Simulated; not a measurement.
# Timings for CH3BF: r²SCAN and PBE0

CH3BF (SMILES C[B+]F) has 6 atoms, and is taken here with a charge of +1 and with spin multiplicity 3, which need not be its ground state. A run at the PBE0/def2-TZVPD level (141 basis functions) needed 12 s, on 2 threads of an Intel Xeon 6975P-C (Granite Rapids). Every run below took under a minute.

Neighbour distances: B–F 1.23 Å, B–C 1.48 Å, C–H 1.10 Å. Single point, computed with an electronic-structure code. Settings: def2-TZVPD (141 functions); unrestricted. PBE0 took 12 s on 2 threads of an Intel Xeon 6975P-C (Granite Rapids). Result: energy −163.89904 hartree.

Another geometry was used too. Neighbour distances: B–F 1.22 Å, B–C 1.47 Å, C–H 1.10 Å. Single point, run with an electronic-structure code. Settings: def2-SVP (57 functions); unrestricted; no search from other starts. r²SCAN-D4 took 1.1 s on 2 threads of an Intel Xeon 6975P-C (Granite Rapids). Result: energy −163.80151 hartree.

The PBE0/def2-TZVPD run was launched with `dft run input.yaml --threads 2 --pin off --max-ram 4350MiB --events-out events.jsonl --progress --plain --runs-dir runs`.

Times are wall-clock times, each measured once on a shared host, where other jobs can slow it. The times of the program are those of a development build of December 2026. Unless noted, its times include a search for a lower state from other starts. Results belong to these settings; their convergence is not shown here.
